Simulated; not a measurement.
# The cost of calculations on AlSiH5SO

AlSiH5SO (SMILES [AlH2][O][SiH2]S) has 9 atoms, and is taken here as neutral and with spin multiplicity 1. A run at the CCSD(T)/def2-TZVPP level (227 basis functions) needed 77 s, on 2 threads of an Arm Neoverse V2. Every run below took under five minutes.

Neighbour distances include: Si–S 2.14 Å, Si–O 1.62 Å, Al–O 1.69 Å, S–H 1.34 Å. Single points, run with an electronic-structure code. Each one ran with 2 threads of an Arm Neoverse V2.

| Method | Basis | Energy (hartree) | Correlation energy (hartree) | HOMO–LUMO gap (eV) | Dipole (D) | Wall time | Notes |
| --- | --- | --- | --- | --- | --- | --- | --- |
| LDA | def2-TZVPP (227 functions) | −1004.36303 | – | 4.23 | – | 1.5 s |  |
| BLYP-D4 | def2-TZVPP (227 functions) | −1008.52288 | – | 4.26 | – | 2.4 s |  |
| B97M-V | def2-TZVPP (227 functions) | −1008.27906 | – | 4.82 | – | 11 s |  |
| r²SCAN-D4 | def2-TZVPP (227 functions) | −1008.41089 | – | 4.99 | 1.25 | 6.5 s | also forces |
| HF | cc-pVTZ (202 functions) | −1006.35997 | – | – | 1.40 | 4.0 s | unrestricted; no search from other starts; also forces |
| CAM-B3LYP-D4 | def2-TZVPP (227 functions) | −1008.53566 | – | 8.56 | – | 4.3 s |  |
| HSE06-D4 | def2-TZVPP (227 functions) | −1008.04652 | – | 5.57 | – | 4.0 s |  |
| PBE0-D4 | def2-TZVPP (227 functions) | −1008.07082 | – | 6.34 | – | 3.7 s |  |
| PBE-QIDH | def2-TZVPP (227 functions) | −1007.80130 | – | – | – | 6.5 s | 16 frozen orbitals |
| MP2 | def2-QZVPP (417 functions) | −1007.05485 | −0.66569 | – | – | 20 s | 16 frozen orbitals |
| RPA@PBE | def2-TZVPP (227 functions) | −1007.36684 | −1.06802 | – | – | 5.5 s | 16 frozen orbitals |
| CCSD(T) | def2-TZVPP (227 functions) | −1007.04430 | −0.68732 | – | – | 77 s | 16 frozen orbitals |

At the same numerical settings on the same kind of machine, PBE-QIDH/def2-TZVPP took about 4.3 times as long as LDA/def2-TZVPP, RPA@PBE/def2-TZVPP about 3.7 times and CCSD(T)/def2-TZVPP about 51 times. No ratio to LDA/def2-TZVPP is drawn for r²SCAN-D4/def2-TZVPP or MP2/def2-QZVPP, since the runs differ in settings.

The CCSD(T)/def2-TZVPP run was launched with `dft run in.yaml --threads 2 --pin off --events-out ev --progress --plain --max-ram 4352MiB`.

Each time is the wall time of a single run on a shared host, where other jobs can slow it. The times of the program are those of a development build of December 2026. Unless noted, its times include a search for a lower state from other starts. Results belong to these settings; their convergence is not shown here.
